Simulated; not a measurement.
# HfSiH4O4I4 at 10 levels of theory: results, times and hardware

HfSiH4O4I4 has 14 atoms, and is taken here as neutral and with spin multiplicity 1. A run at the CCSD(T)/def2-SVP level (205 basis functions) finished in 9.0 s, on one NVIDIA H100 GPU and 4 threads of an AMD EPYC 7R13 (Zen 3). Every run below took under ten seconds.

Neighbour distances include: Hf–I 2.70 to 3.51 Å, Hf–Si 3.03 Å, Hf–O 2.10 to 2.31 Å, Si–O 1.62 to 1.71 Å. The geometry comes from a search for a transition state. Single points, computed with an electronic-structure code. Settings: core potential. Each run used one NVIDIA H100 GPU and 4 threads of an AMD EPYC 7R13 (Zen 3).

| Method | Basis | Energy (hartree) | Dipole (D) | Wall time | Notes |
| --- | --- | --- | --- | --- | --- |
| LDA | def2-TZVPP | −1827.27031 | 3.14 | 2.6 s | also forces |
| PBE-D4 | def2-TZVPP | −1831.83964 | 3.20 | 2.5 s | also forces |
| B97M-V | def2-TZVPP | −1832.09678 | 3.26 | 4.0 s | also forces |
| r²SCAN-D4 | def2-TZVPP | −1832.65318 | 3.38 | 3.1 s | also forces |
| B3LYP-D4 | def2-TZVPP | −1832.75615 | 3.28 | 2.9 s | also forces |
| PBE0-D4 | def2-TZVPP | −1831.93350 | 3.31 | 3.4 s | also forces |
| ωB97M-V | def2-TZVPP | −1832.07467 | 3.49 | 5.0 s | also forces |
| B2PLYP | def2-TZVPP | −1831.24137 | – | 4.8 s |  |
| MP2 | def2-TZVPP | −1828.92335 | – | 3.2 s |  |
| CCSD(T) | def2-SVP (205 functions) | −1826.57761 | – | 9.0 s |  |

No ratio to PBE-D4/def2-TZVPP is drawn for the higher levels, because of different settings or a GPU on a shared host.

Times are wall-clock times, each measured once on a host shared with other jobs, which makes it rough. Other jobs may have used the GPU too. The times of the program are those of a development build of December 2026. Unless noted, its times include a search for a lower state from other starts. Results belong to these settings; their convergence is not shown here.
